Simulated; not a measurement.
# SiNH3F: results and run times by method

SiNH3F (SMILES [NH2+]=[SiH]F) has 6 atoms, and is taken here with a charge of +1 and with spin multiplicity 1. A run at the CCSD(T)/def2-TZVPP level (146 basis functions) needed 12 s, on 1 thread of an Intel Xeon 6975P-C (Granite Rapids).

Neighbour distances: Si–F 1.56 Å, Si–N 1.63 Å, Si–H 1.46 Å, N–H 1.02 Å. Single points, run with an electronic-structure code. Each run used 1 thread of an Intel Xeon 6975P-C (Granite Rapids).
- PBE0 (def2-TZVPD, 147 functions; also forces): 2.3 s; energy −445.47318 hartree, HOMO–LUMO gap 7.85 eV
- CCSD(T) (def2-TZVPP, 146 functions; 7 frozen orbitals): 12 s; energy −445.05967 hartree, correlation energy −0.59465 hartree

No ratio is drawn from the two times, since the runs differ in settings.

Another geometry was used too. Neighbour distances: Si–F 1.57 Å, Si–N 1.66 Å, Si–H 1.43 Å, N–H 1.02 Å. Single point, computed with an electronic-structure code. Settings: def2-SVP (61 functions); no search from other starts. r²SCAN-D4 took 0.71 s on 1 thread of an Intel Xeon 6975P-C (Granite Rapids). Result: energy −445.35030 hartree, HOMO–LUMO gap 5.89 eV.

The CCSD(T)/def2-TZVPP run was launched with `dft run input.yaml --threads 1 --pin off --max-ram 2610MiB --events-out events.jsonl --progress --plain --runs-dir runs`.

Times are wall-clock times, each measured once on a shared host, where other jobs can slow it. The program was a development build of December 2026, and later builds may differ in speed. Unless noted, its times include a search for a lower state from other starts. The results hold for the settings shown, and need not be converged.
